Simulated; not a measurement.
# What PBE and PBE-QIDH cost for Cu4H4

Cu4H4 has 8 atoms, and is taken here as neutral and with spin multiplicity 1. A run at the PBE-QIDH/def2-TZVP level (204 basis functions) finished in 8.5 s, on 4 threads of an Arm Neoverse V2, building on an earlier run.

Neighbour distances: Cu–Cu 2.32 to 3.25 Å, Cu–H 1.59 to 1.63 Å. Single points, run with an electronic-structure code. Settings: def2-TZVP (204 functions); no search from other starts. Each run used 4 threads of an Arm Neoverse V2.

| Method | Energy (hartree) | HOMO–LUMO gap (eV) | Wall time | Notes |
| --- | --- | --- | --- | --- |
| PBE-D4 | −6563.64581 | 3.13 | 2.7 s | started from an earlier run |
| PBE0-D4 | −6563.61745 | 5.44 | 4.8 s |  |
| PBE-QIDH | −6562.47139 | – | 8.5 s | 36 frozen orbitals; started from an earlier run |

No ratio to PBE-D4 is drawn for PBE0-D4 or PBE-QIDH, because of different settings or a start from an earlier run.

The PBE-QIDH run was launched with `dft run in.yaml --threads 4 --pin off --events-out ev --progress --plain --max-ram 4787MiB`.

Each time is the wall time of a single run on a host shared with other jobs, which makes it rough. The times of the program are those of a development build of December 2026. The results hold for the settings shown, and need not be converged.
